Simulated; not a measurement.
# The cost of calculations on C2H6OZn

C2H6OZn (SMILES C[CH2][Zn][OH]) has 10 atoms, and is taken here as neutral and with spin multiplicity 3, which need not be its ground state. A run at the r²SCAN0/def2-TZVPP level (241 basis functions) needed 30 s, on 4 threads of an Intel Xeon Platinum 8175M (Skylake). Every run below took under a minute.

Neighbour distances include: Zn–O 1.78 Å, Zn–C 1.93 Å, C–C 1.53 Å, O–H 0.96 Å. Single point with forces, run with an electronic-structure code. Settings: def2-TZVPP (241 functions); unrestricted. r²SCAN0 took 30 s on 4 threads of an Intel Xeon Platinum 8175M (Skylake). Result: energy −1934.16305 hartree, dipole 4.60 D.

Another geometry was used too. Neighbour distances include: Zn–O 1.73 Å, Zn–C 2.02 Å, C–C 1.52 Å, O–H 0.95 Å. Single point, computed with an electronic-structure code. Settings: def2-SVP (103 functions); unrestricted; no search from other starts. r²SCAN-D4 took 6.6 s on 2 threads of an Arm Neoverse V2. Result: energy −1933.79854 hartree.

The r²SCAN0/def2-TZVPP run was launched with `dft run in.yaml --threads 4 --pin off --events-out ev --progress --plain --max-ram 10444MiB`.

Times are wall-clock times, each measured once on a host shared with other jobs, which makes it rough. The program was a development build of December 2026, and later builds may differ in speed. Unless noted, its times include a search for a lower state from other starts. The results hold for the settings shown, and need not be converged.
